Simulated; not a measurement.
# BGeSi2NH10: results and run times by method

BGeSi2NH10 has 15 atoms, and is taken here as neutral and with spin multiplicity 1. A run at the CCSD(T)/def2-SVP level (146 basis functions) finished in 63 s, on 2 threads of an Intel Xeon at 2.5 GHz (Skylake/Cascade Lake). Every run below took under five minutes.

Neighbour distances include: Ge–Si 2.39 Å, B–Ge 2.22 Å, Si–N 1.73 to 1.76 Å, B–Si 2.02 Å. Single points, run with an electronic-structure code. Each run used 2 threads of an Intel Xeon at 2.5 GHz (Skylake/Cascade Lake).

| Method | Basis | Energy (hartree) | Correlation energy (hartree) | Wall time | Notes |
| --- | --- | --- | --- | --- | --- |
| MP2 | def2-TZVPP (334 functions) | −2739.10234 | −0.86567 | 37 s | 21 frozen orbitals |
| CCSD(T) | def2-SVP (146 functions) | −2738.47644 | −0.81022 | 63 s | 21 frozen orbitals |

No cost ratio is given, since the runs differ in settings.

The CCSD(T)/def2-SVP run was launched with `dft run input.yaml --threads 2 --pin off --max-ram 5220MiB --events-out events.jsonl --progress --plain --runs-dir runs`.

Each time is the wall time of a single run on a host shared with other jobs, which makes it rough. The times of the program are those of a development build of December 2026. Unless noted, its times include a search for a lower state from other starts. Results belong to these settings; their convergence is not shown here.
